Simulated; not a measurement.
# What HF and r²SCAN cost for CHFSi2

CHFSi2 (SMILES [CH]=[Si-](F)=[Si]) has 5 atoms, and is taken here with a charge of −1 and with spin multiplicity 2. A run at the r²SCAN-D4/def2-SVPD level (99 basis functions) finished in 6.6 s, on 2 threads of an Intel Xeon 6975P-C (Granite Rapids). Every run below took under ten seconds.

Neighbour distances: Si–Si 2.21 Å, Si–F 1.77 Å, Si–C 1.76 Å, C–H 1.13 Å. Single points, run with an electronic-structure code. Settings: unrestricted. Each run used 2 threads of an Intel Xeon 6975P-C (Granite Rapids).
- r²SCAN-D4 (def2-SVPD, 99 functions; no search from other starts): 6.6 s; energy −717.06139 hartree
- HF (STO-3G, 29 functions): 0.74 s; energy −706.83071 hartree

No cost ratio is given, since the runs differ in settings. ⟨S²⟩ of the unrestricted determinant reaches 2.24, against 0.75 for a pure spin state.

The r²SCAN-D4/def2-SVPD run was launched with `dft run input.yaml --threads 2 --pin off --max-ram 4350MiB --events-out events.jsonl --progress --plain --runs-dir runs`.

Times are wall-clock times, each measured once on a host shared with other jobs, which makes it rough. The times of the program are those of a development build of December 2026. Unless noted, its times include a search for a lower state from other starts. The results hold for the settings shown, and need not be converged.
